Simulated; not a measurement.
# How long does CCSD(T) take for C2H2FSi?

C2H2FSi (SMILES [C-]#C[SiH2]F) has 6 atoms, and is taken here with a charge of −1 and with spin multiplicity 1. A run at the CCSD(T)/def2-SVPD level (103 basis functions) took 6.0 s, on 2 threads of an Arm Neoverse V1. Every run below took under ten seconds.

Neighbour distances: Si–F 1.68 Å, Si–C 1.76 Å, C–C 1.26 Å, Si–H 1.50 Å. Single points, computed with an electronic-structure code. Each run used 2 threads of an Arm Neoverse V1.
- PBE0 (def2-TZVPD, 175 functions; also forces): 3.6 s; energy −466.52745 hartree, HOMO–LUMO gap 5.68 eV
- MP2 (def2-TZVPPD, 196 functions; 8 frozen orbitals): 3.6 s; energy −466.03801 hartree, correlation energy −0.67861 hartree
- CCSD(T) (def2-SVPD, 103 functions; 8 frozen orbitals): 6.0 s; energy −465.65318 hartree, correlation energy −0.60688 hartree

No ratio to PBE0/def2-TZVPD is drawn for MP2/def2-TZVPPD or CCSD(T)/def2-SVPD, since the runs differ in settings.

Another geometry was used too. Neighbour distances: Si–F 1.66 Å, Si–C 1.81 Å, C–C 1.25 Å, Si–H 1.49 Å. Single point, computed with an electronic-structure code. Settings: def2-SVPD (103 functions); no search from other starts. r²SCAN-D4 took 1.4 s on 2 threads of an Arm Neoverse V1. Result: energy −466.42086 hartree.

The CCSD(T)/def2-SVPD run was launched with `dft run input.yaml --threads 2 --pin off --max-ram 4350MiB --events-out events.jsonl --progress --plain --runs-dir runs`.

Times are wall-clock times, each measured once on a host shared with other jobs, which makes it rough. The times of the program are those of a development build of December 2026. Unless noted, its times include a search for a lower state from other starts. The results hold for the settings shown, and need not be converged.
